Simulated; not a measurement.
# C4H7FO: results and run times by method

C4H7FO (SMILES OC1CCC1F) has 13 atoms, and is taken here as neutral and with spin multiplicity 1. A run at the CCSD(T)/def2-SVP level (119 basis functions) finished in 18 s, on 2 threads of an Intel Xeon Platinum 8259CL (Cascade Lake). Every run below took under a minute.

Neighbour distances include: C–F 1.41 Å, C–O 1.39 Å, C–C 1.54 to 1.56 Å, O–H 0.98 Å. Single points, computed with an electronic-structure code. Each one ran with 2 threads of an Intel Xeon Platinum 8259CL (Cascade Lake).
- MP2 (def2-TZVPP, 284 functions; 6 frozen orbitals): 9.9 s; energy −331.10333 hartree, correlation energy −1.16171 hartree
- CCSD(T) (def2-SVP, 119 functions; 6 frozen orbitals): 18 s; energy −330.55352 hartree, correlation energy −0.99985 hartree

No cost ratio is given, since the runs differ in settings.

Another geometry was used too. Neighbour distances include: C–F 1.37 Å, C–O 1.40 Å, C–C 1.53 to 1.55 Å, O–H 0.96 Å. Single point, computed with an electronic-structure code. Settings: def2-SVP (119 functions); no search from other starts. r²SCAN-D4 took 2.0 s on 2 threads of an Intel Xeon Platinum 8259CL (Cascade Lake). Result: energy −331.24011 hartree, HOMO–LUMO gap 7.41 eV.

The CCSD(T)/def2-SVP run was launched with `dft run input.yaml --threads 2 --pin off --max-ram 5220MiB --events-out events.jsonl --progress --plain --runs-dir runs`.

Each time is the wall time of a single run on a shared host, where other jobs can slow it. The times of the program are those of a development build of December 2026. Unless noted, its times include a search for a lower state from other starts. Results belong to these settings; their convergence is not shown here.
